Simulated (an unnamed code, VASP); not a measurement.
Rb2ClF: results and run times by method

The system is a crystal of composition Rb2ClF. A run at the G₀W₀@PBE level (4 atoms, 4×4×4 k mesh) took 50 min in VASP, with 1 MPI rank on an AMD EPYC (Zen 5).

Cell: 4 atoms, space group R-3m, edges of 7.552 Å, angles of 33°, 28.49 Å³ per atom. Single points, run with VASP 6.6.1. Settings: no spin polarisation.

Method       Basis                                k mesh  Gap (eV)  Pressure (GPa)  Largest force (eV/Å)  Wall time  Hardware                                 Notes
PBE          PAW (Cl, F, Rb_sv), 600 eV           4×4×4   4.88      1.0             0.093                 1.7 min    1 MPI rank, AMD EPYC (Zen 5)             also forces and stress
r²SCAN       PAW (Cl, F, Rb_sv), 660 eV           4×4×4   5.49      0.0             0.005                 7.6 min    1 MPI rank, Intel Xeon                   also forces and stress
HSE06        PAW (Cl, F, Rb_sv), 520 eV           4×4×4   6.25      0.5             0.075                 3.2 h      1 MPI rank, Intel Xeon (Emerald Rapids)  also forces and stress
G₀W₀@PBE     PAW (Cl_GW, F_GW, Rb_sv_GW), 500 eV  4×4×4   7.48      –               –                     50 min     1 MPI rank, AMD EPYC (Zen 5)             201 bands; screening to 80 eV; PRECFOCK = Fast
G₀W₀@PBEsol  PAW (Cl_GW, F_GW, Rb_sv_GW), 500 eV  2×2×2   7.36      –               –                     7.5 min    1 MPI rank, Intel Xeon                   314 bands; screening to 60 eV; PRECFOCK = Fast

No ratio to PBE is drawn for the higher levels, since the runs differ in hardware or settings. The 7.48 eV of G₀W₀@PBE is a quasiparticle gap; its starting point has 4.88 eV. The times of r²SCAN and HSE06 include a first step with PBE, which took 2.1 min and 66 s. Of the 7.5 min for G₀W₀@PBEsol, the GW step itself took 3.1 min.

The cell is the same as above. Single points, computed with the unnamed code. Settings: no spin polarisation.

Method    Basis        k mesh  Gap (eV)  Pressure (GPa)  Largest force (eV/Å)  Notes
PBE       PAW, 420 eV  8×8×8   4.89      1.0             0.090                 also forces, stress and bands on a path
r²SCAN    PAW, 500 eV  6×6×6   5.49      0.0             0.001                 also forces and stress
HSE06     PAW, 420 eV  4×4×4   6.25      0.5             0.071                 also forces, stress, bands on a path and fields on a grid
G₀W₀@PBE  PAW, 420 eV  4×4×4   7.67      –               –                     428 empty bands; screening to 140 eV; contour deformation

No ratio to PBE is drawn for r²SCAN, HSE06 or G₀W₀@PBE, since the runs differ in hardware and settings. The 7.67 eV of G₀W₀@PBE is a quasiparticle gap; its starting point has 4.89 eV.

Starting cell: 4 atoms, space group R-3m, edges of 7.692 Å, angles of 33°, 29.98 Å³ per atom. Relaxation of cell and atoms, run with VASP 6.6.1. Settings: plane waves to 600 eV with PAW (Cl, F, Rb_sv); a 6×6×6 k mesh; no spin polarisation. r²SCAN took 98 min with 1 MPI rank on an AMD EPYC (Zen 5). Result: relaxed volume 28.47 Å³/atom, gap 5.50 eV.

The time of r²SCAN includes a first step with PBE, which took 3.0 min.

Each step of the G₀W₀@PBE (VASP) run was launched with:
    mpirun -np 1 vasp_std > vasp.out

Times are wall-clock times, each measured once on a host shared with other jobs, which makes it rough. The unnamed code was a development build of December 2026. Gaps are read on the k mesh, which can miss the band edges. The 2×2×2 mesh is coarse, and a denser one would cost more. The results hold for the settings shown, and need not be converged.
